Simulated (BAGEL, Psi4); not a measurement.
BSiH5F at 4 levels of theory: results, times and hardware

BSiH5F (SMILES [BH3-][SiH2]F) has 8 atoms, and is taken here with a charge of −1 and with spin multiplicity 1. A run at the CCSD/6-311+G** level (104 basis functions) needed 24 s in Psi4, on 1 thread of an Intel Xeon 6975P-C (Granite Rapids). Every run below took under a minute.

Neighbour distances: Si–F 1.68 Å, B–Si 1.96 Å, Si–H 1.50 Å, B–H 1.22 to 1.23 Å. Single points, run with BAGEL 1.2.2. Settings: 6-311+G** (104 functions); density fitting with qzvpp-jkfit. Each run used 1 thread of an Arm Neoverse N1.

Method  Energy (hartree)  HOMO–LUMO gap (eV)  Wall time
HF      −416.06336        10.44               1.5 s
B3LYP   −417.36184        6.12                14 s
PBE0    −417.06403        6.50                13 s

No ratio to HF is drawn for B3LYP or PBE0, because of a very short run.

The geometry is the same as above. Single point, computed with Psi4 1.11. Settings: 6-311+G** (104 functions). CCSD (7 frozen orbitals) took 24 s on 1 thread of an Intel Xeon 6975P-C (Granite Rapids). Result: energy −416.54573 hartree, correlation energy −0.48235 hartree.

The CCSD run was launched with:
    python calc.py

Times are wall-clock times, each measured once on a shared host, where other jobs can slow it. Results belong to these settings; their convergence is not shown here.
